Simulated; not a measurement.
# Timings for CH6BNO: LDA, CCSD(T) and more

CH6BNO (SMILES BNCO) has 10 atoms, and is taken here as neutral and with spin multiplicity 1. A run at the CCSD(T)/def2-TZVPP level (208 basis functions) needed 78 s, on 2 threads of an Arm Neoverse V1. Every run below took under five minutes.

Neighbour distances include: C–O 1.40 Å, C–N 1.44 Å, B–N 1.39 Å, O–H 0.96 Å. Single points, run with an electronic-structure code. Hardware for each run: 2 threads of an Arm Neoverse V1.

| Method | Basis | Energy (hartree) | Correlation energy (hartree) | HOMO–LUMO gap (eV) | Dipole (D) | Wall time | Notes |
| --- | --- | --- | --- | --- | --- | --- | --- |
| LDA | def2-TZVPP (208 functions) | −194.98050 | – | 5.60 | – | 1.3 s |  |
| revPBE-D4 | def2-TZVPP (208 functions) | −196.60038 | – | 5.71 | – | 2.1 s |  |
| B97M-V | def2-TZVPP (208 functions) | −196.61999 | – | 6.36 | – | 9.5 s |  |
| r²SCAN-D4 | def2-TZVPP (208 functions) | −196.53286 | – | 6.36 | 0.34 | 4.8 s | also forces |
| BHLYP-D4 | def2-TZVPP (208 functions) | −196.54468 | – | 10.41 | – | 2.8 s |  |
| HSE06-D4 | def2-TZVPP (208 functions) | −196.40758 | – | 7.37 | – | 3.0 s |  |
| PBE0-D4 | def2-TZVPP (208 functions) | −196.41860 | – | 8.15 | – | 2.9 s |  |
| PBE-QIDH | def2-TZVPP (208 functions) | −196.38748 | – | – | – | 5.5 s | 4 frozen orbitals |
| MP2 | def2-QZVPP (408 functions) | −196.25604 | −0.78235 | – | – | 21 s | 4 frozen orbitals |
| RPA@PBE | def2-TZVPP (208 functions) | −196.61376 | −1.19138 | – | – | 5.5 s | 4 frozen orbitals |
| CCSD(T) | def2-TZVPP (208 functions) | −196.25441 | −0.79027 | – | – | 78 s | 4 frozen orbitals |

On like hardware and at like settings, PBE-QIDH/def2-TZVPP took about 4.2 times as long as LDA/def2-TZVPP, RPA@PBE/def2-TZVPP about 4.2 times and CCSD(T)/def2-TZVPP about 60 times. No ratio to LDA/def2-TZVPP is drawn for r²SCAN-D4/def2-TZVPP or MP2/def2-QZVPP, since the runs differ in settings.

The CCSD(T)/def2-TZVPP run was launched with `dft run in.yaml --threads 2 --pin off --events-out ev --progress --plain --max-ram 4352MiB`.

Each time is the wall time of a single run on a host shared with other jobs, which makes it rough. The program was a development build of December 2026, and later builds may differ in speed. Unless noted, its times include a search for a lower state from other starts. Results belong to these settings; their convergence is not shown here.
